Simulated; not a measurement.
# CH4Ge: results and run times by method

CH4Ge has 6 atoms, and is taken here with a charge of +1 and with spin multiplicity 2. A run at the CCSDTQ/STO-3G level (27 basis functions) took 27 s, on 1 thread of an Arm Neoverse V1. Every run below took under a minute.

Neighbour distances: Ge–C 1.97 Å, Ge–H 1.55 Å, C–H 1.09 Å. Single points, computed with an electronic-structure code. Hardware for each run: 1 thread of an Arm Neoverse V1.

| Method | Basis | Energy (hartree) | Correlation energy (hartree) | Wall time | Notes |
| --- | --- | --- | --- | --- | --- |
| PBE | cc-pVDZ (61 functions) | −2116.75322 | – | 2.0 s | unrestricted |
| r²SCAN | cc-pVDZ (61 functions) | −2117.08935 | – | 5.5 s | unrestricted |
| HF | cc-pVDZ (61 functions) | −2115.21984 | – | 1.1 s | unrestricted |
| HSE06 | cc-pVDZ (61 functions) | −2116.81545 | – | 3.2 s | unrestricted |
| PBE0 | cc-pVDZ (61 functions) | −2116.81730 | – | 2.8 s | unrestricted |
| ωB97M-V | cc-pVDZ (61 functions) | −2116.98231 | – | 13 s | unrestricted |
| B2PLYP | cc-pVDZ (61 functions) | −2116.66280 | – | 3.0 s | 15 frozen orbitals; unrestricted |
| RPA@PBE | cc-pVDZ (61 functions) | −2115.57759 | −0.38658 | 3.2 s | 15 frozen orbitals; unrestricted |
| MRCISD+Q(9,9) | cc-pVDZ (61 functions) | −2115.46138 | – | 17 s | frozen core; restricted open-shell |
| CCSD(T) | cc-pVDZ (61 functions) | −2115.46100 | −0.24116 | 4.5 s | 15 frozen orbitals; unrestricted |
| CCSDT(Q) | cc-pVDZ (61 functions) | −2115.46222 | −0.24237 | 46 s | 15 frozen orbitals; unrestricted |
| CCSDTQ | STO-3G (27 functions) | −2091.34476 | −0.10756 | 27 s | 15 frozen orbitals; unrestricted |

No ratio to PBE/cc-pVDZ is drawn for the higher levels, because of different settings or searches for a lower state. CCSDT(Q)/cc-pVDZ lies 1.22 millihartree below CCSD(T)/cc-pVDZ.

The CCSDTQ/STO-3G run was launched with `dft run in.yaml --threads 1 --pin off --events-out ev --progress --plain --max-ram 2393MiB`.

Each time is the wall time of a single run on a host shared with other jobs, which makes it rough. The program was a development build of December 2026, and later builds may differ in speed. Unless noted, its times include a search for a lower state from other starts. The results hold for the settings shown, and need not be converged.
